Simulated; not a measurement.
# How long does CCSD(T) take for C7H4N2O?

C7H4N2O (SMILES C#Cc1cnc(C=O)cn1) has 14 atoms, and is taken here as neutral and with spin multiplicity 1. A run at the CCSD(T)/def2-SVP level (160 basis functions) finished in 3.7 min, on 2 threads of an Arm Neoverse N1. Every run below took under five minutes.

Neighbour distances: C–O 1.21 Å, C–N 1.33 to 1.35 Å, C–C 1.21 to 1.49 Å, C–H 1.07 to 1.12 Å. Single points, computed with an electronic-structure code. Each run used 2 threads of an Arm Neoverse N1.

| Method | Basis | Energy (hartree) | Correlation energy (hartree) | Wall time | Notes |
| --- | --- | --- | --- | --- | --- |
| MP2 | def2-TZVPP (366 functions) | −452.92502 | −1.68108 | 47 s | 10 frozen orbitals |
| CCSD(T) | def2-SVP (160 functions) | −452.20606 | −1.47395 | 3.7 min | 10 frozen orbitals |

No cost ratio is given, since the runs differ in settings.

Another geometry was used too. Neighbour distances: C–O 1.20 Å, C–N 1.31 to 1.34 Å, C–C 1.20 to 1.47 Å, C–H 1.05 to 1.10 Å. Single point, computed with an electronic-structure code. Settings: def2-SVP (160 functions); no search from other starts. r²SCAN-D4 took 6.3 s on 2 threads of an Arm Neoverse N1. Result: energy −453.19486 hartree, HOMO–LUMO gap 2.60 eV.

The CCSD(T)/def2-SVP run was launched with `dft run input.yaml --threads 2 --pin off --max-ram 5220MiB --events-out events.jsonl --progress --plain --runs-dir runs`.

Each time is the wall time of a single run on a shared host, where other jobs can slow it. The times of the program are those of a development build of December 2026. Unless noted, its times include a search for a lower state from other starts. Results belong to these settings; their convergence is not shown here.
